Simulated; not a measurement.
# The cost of calculations on BBi

BBi (SMILES [B][Bi]) has 2 atoms, and is taken here as neutral and with spin multiplicity 3, which need not be its ground state. A geometry optimisation at the B2PLYP/def2-TZVPP level (81 basis functions) finished in 18 s, on 2 threads of an Intel Xeon Platinum 8488C (Sapphire Rapids).

Neighbour distances at the start: B–Bi 2.13 Å. Geometry optimisations, computed with an electronic-structure code. Settings: def2-TZVPP (81 functions); unrestricted; core potential. Each run used 2 threads of an Intel Xeon Platinum 8488C (Sapphire Rapids).
- PBE-D4: 5.5 s; energy −239.34316 hartree, dipole 1.36 D
- r²SCAN-D4: 12 s; energy −239.43811 hartree, dipole 1.10 D
- B3LYP-D4: 5.2 s; energy −239.43159 hartree, dipole 1.18 D
- B2PLYP (5 frozen orbitals): 18 s; energy −239.10068 hartree

No ratio to PBE-D4 is drawn for r²SCAN-D4, B3LYP-D4 or B2PLYP, because of possibly different numbers of steps.

The B2PLYP run was launched with `dft run input.yaml --threads 2 --pin off --max-ram 5120MiB --backend cpu --events-out ev --progress --plain --runs-dir out`.

Times are wall-clock times, each measured once on a shared host, where other jobs can slow it. The program was a development build of December 2026, and later builds may differ in speed. Unless noted, its times include a search for a lower state from other starts. The results hold for the settings shown, and need not be converged.
